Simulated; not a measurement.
# The cost of calculations on Nb4N4

Nb4N4 has 8 atoms, and is taken here as neutral and with spin multiplicity 1. A run at the MP2/def2-TZVP level (284 basis functions) finished in 59 s, on 4 threads of an Arm Neoverse V2, building on an earlier run. Every run below took under a minute.

Neighbour distances: Nb–Nb 2.45 to 3.88 Å, Nb–N 1.82 to 2.78 Å, N–N 1.29 Å. Single points, computed with an electronic-structure code. Settings: def2-TZVP (284 functions); no search from other starts; core potential; started from an earlier run. Each one ran with 4 threads of an Arm Neoverse V2.
- LDA: 4.0 s; energy −445.00302 hartree, HOMO–LUMO gap 0.96 eV
- PBE-D4 (also forces): 8.5 s; energy −446.99057 hartree, HOMO–LUMO gap 0.98 eV, dipole 2.30 D
- r²SCAN-D4: 16 s; energy −447.08473 hartree, HOMO–LUMO gap 1.18 eV
- PBE0-D4: 15 s; energy −446.75393 hartree, HOMO–LUMO gap 2.36 eV
- B2PLYP (4 frozen orbitals): 22 s; energy −446.58472 hartree
- MP2 (4 frozen orbitals): 59 s; energy −445.87026 hartree, correlation energy −2.74140 hartree

No ratio to PBE-D4 is drawn for the higher levels, since the runs differ in settings.

The MP2 run was launched with `dft run in.yaml --threads 4 --pin off --events-out ev --progress --plain --max-ram 4787MiB`.

Each time is the wall time of a single run on a host shared with other jobs, which makes it rough. The times of the program are those of a development build of December 2026. Results belong to these settings; their convergence is not shown here.
